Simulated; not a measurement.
CHClGa at 11 levels of theory: results, times and hardware

CHClGa has 4 atoms, and is taken here with a charge of +1 and with spin multiplicity 3, which need not be its ground state. A run at the CCSDT(Q)/cc-pVDZ level (64 basis functions) finished in 2.6 min, on 1 thread of an Arm Neoverse V1. Every run below took under five minutes.

Neighbour distances: Ga–Cl 2.14 Å, Ga–C 1.93 Å, Ga–H 1.55 Å. Single points, run with an electronic-structure code. Settings: unrestricted. Each run used 1 thread of an Arm Neoverse V1.

Method    Basis                   Energy (hartree)  Correlation energy (hartree)  Wall time  Notes
PBE       cc-pVDZ (64 functions)  −2422.68652       –                             16 s
r²SCAN    cc-pVDZ (64 functions)  −2423.15676       –                             39 s       also forces
HF        cc-pVDZ (64 functions)  −2420.74049       –                             10 s
B3LYP     cc-pVDZ (64 functions)  −2423.28298       –                             7.5 s
BHLYP     cc-pVDZ (64 functions)  −2423.17863       –                             7.0 s
r²SCAN0   cc-pVDZ (64 functions)  −2423.12237       –                             16 s
B2PLYP    cc-pVDZ (64 functions)  −2422.61636       –                             15 s       20 frozen orbitals
MP2       STO-3G (33 functions)   −2393.26375       −0.05526                      5.5 s      no frozen orbitals; also forces
RPA@PBE   cc-pVDZ (64 functions)  −2421.15587       −0.48813                      21 s       20 frozen orbitals
CCSD(T)   cc-pVDZ (64 functions)  −2421.02501       −0.28453                      54 s       20 frozen orbitals; also forces
CCSDT(Q)  cc-pVDZ (64 functions)  −2421.02769       −0.28720                      2.6 min    20 frozen orbitals

No ratio to PBE/cc-pVDZ is drawn for the higher levels, because of different settings or searches for a lower state. ⟨S²⟩ of the unrestricted determinant reaches 2.99, against 2.00 for a pure spin state. CCSDT(Q)/cc-pVDZ lies 2.68 millihartree below CCSD(T)/cc-pVDZ.

The CCSDT(Q)/cc-pVDZ run was launched with:
    dft run in.yaml --threads 1 --pin off --events-out ev --progress --plain --max-ram 2393MiB

Each time is the wall time of a single run on a shared host, where other jobs can slow it. The times of the program are those of a development build of December 2026. Unless noted, its times include a search for a lower state from other starts. Results belong to these settings; their convergence is not shown here.
